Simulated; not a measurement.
# How long does PBE0 take for Au2Si?

Au2Si has 3 atoms, and is taken here with a charge of −1 and with spin multiplicity 2. A run at the PBE0-D4/def2-TZVPD level (129 basis functions) finished in 2.4 s, on 4 threads of an Arm Neoverse V2. Every run below took under ten seconds.

Neighbour distances: Au–Au 3.32 Å, Au–Si 2.28 Å. Single points, computed with an electronic-structure code. Settings: def2-TZVPD (129 functions); unrestricted; core potential. Hardware for each run: 4 threads of an Arm Neoverse V2.
- PBE-D4 (no search from other starts; started from an earlier run): 1.7 s; energy −561.02396 hartree
- r²SCAN-D4 (no search from other starts; started from an earlier run): 4.3 s; energy −561.16589 hartree
- PBE0-D4: 2.4 s; energy −560.93564 hartree

No ratio to PBE-D4 is drawn for r²SCAN-D4 or PBE0-D4, because of different settings or a start from an earlier run. The highest filled level lies above zero in at least one run, where the extra charge is then held only by the finite basis.

The PBE0-D4 run was launched with `dft run in.yaml --threads 4 --pin off --events-out ev --progress --plain --max-ram 3916MiB`.

Each time is the wall time of a single run on a shared host, where other jobs can slow it. The times of the program are those of a development build of December 2026. Unless noted, its times include a search for a lower state from other starts. Results belong to these settings; their convergence is not shown here.
